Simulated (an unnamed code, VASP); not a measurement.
# The cost of calculations on W3MoC4

The system is a crystal of composition W3MoC4. A relaxation of cell and atoms at the r²SCAN level (8 atoms, 10×10×8 k mesh) finished in 9.9 min in the unnamed code, on 1 thread of an Arm Neoverse V1.

Starting cell: 8 atoms, space group Cmm2, edges of 4.062, 4.062 and 5.044 Å, angles of 90°, 90° and 91.6°, 10.40 Å³ per atom. Relaxation of cell and atoms, computed with the unnamed code. Further output: fields on a grid. Settings: plane waves to 500 eV with PAW; a 10×10×8 k mesh; no spin polarisation. r²SCAN took 9.9 min on 1 thread of an Arm Neoverse V1. Result: relaxed volume 10.40 Å³/atom, no gap.

Another cell: 8 atoms, space group Cmm2, edges of 4.075, 4.075 and 5.059 Å, angles of 90°, 90° and 91.6°, 10.49 Å³ per atom. Single point with forces, stress and fields on a grid, computed with VASP 6.6.1. Settings: plane waves to 600 eV with PAW (C, Mo_sv, W_sv); a 10×10×8 k mesh; no spin polarisation; PBE+U (U = 5 eV on Mo). Result: no gap, pressure 2.8 GPa, largest force 0.152 eV/Å.

The r²SCAN run was launched with `dft run input.yaml --threads 1 --pin off --max-ram 2560MiB --backend cpu --events-out ev --progress --plain --runs-dir out`.

Times are wall-clock times, each measured once on a shared host, where other jobs can slow it. The unnamed code was a development build of December 2026, and later builds may differ in speed. Results belong to these settings; their convergence is not shown here.
